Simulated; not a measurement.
# How long does CCSD(T) take for CH4AlFSe?

CH4AlFSe has 8 atoms, and is taken here as neutral and with spin multiplicity 1. A run at the CCSD(T)/def2-TZVPP level (208 basis functions) took 84 s, on 4 threads of an Arm Neoverse V1.

Neighbour distances include: Al–Se 2.41 Å, C–Se 1.94 Å, Al–F 2.01 Å, C–F 1.46 Å. Single points, computed with an electronic-structure code. Hardware for each run: 4 threads of an Arm Neoverse V1.

| Method | Basis | Energy (hartree) | Correlation energy (hartree) | HOMO–LUMO gap (eV) | Dipole (D) | Wall time | Notes |
| --- | --- | --- | --- | --- | --- | --- | --- |
| PBE-D4 | def2-TZVPP (208 functions) | −2783.77347 | – | 3.64 | 2.31 | 2.1 s | also forces |
| r²SCAN-D4 | def2-TZVPP (208 functions) | −2784.31653 | – | 4.28 | 2.39 | 4.1 s | also forces |
| PBE0-D4 | def2-TZVPP (208 functions) | −2783.87951 | – | 5.68 | – | 2.5 s |  |
| ωB97M-V | def2-TZVPP (208 functions) | −2784.21976 | – | 9.51 | 2.31 | 9.5 s | also forces |
| ωB97X-V | def2-TZVPP (208 functions) | −2784.11522 | – | 9.95 | – | 7.0 s |  |
| B2PLYP | def2-TZVPP (208 functions) | −2783.83268 | – | – | – | 4.4 s | 16 frozen orbitals |
| MP2 | def2-QZVPP (393 functions) | −2782.66165 | −1.12023 | – | – | 15 s | 16 frozen orbitals |
| CCSD(T) | def2-TZVPP (208 functions) | −2782.31270 | −0.83222 | – | – | 84 s | 16 frozen orbitals |

At the same numerical settings on the same kind of machine, r²SCAN-D4/def2-TZVPP took about 2.0 times as long as PBE-D4/def2-TZVPP, and ωB97M-V/def2-TZVPP about 4.6 times. No ratio to PBE-D4/def2-TZVPP is drawn for the other higher levels, since the runs differ in settings.

The CCSD(T)/def2-TZVPP run was launched with `dft run in.yaml --threads 4 --pin off --events-out ev --progress --plain --max-ram 10444MiB`.

Times are wall-clock times, each measured once on a shared host, where other jobs can slow it. The program was a development build of December 2026, and later builds may differ in speed. Unless noted, its times include a search for a lower state from other starts. The results hold for the settings shown, and need not be converged.
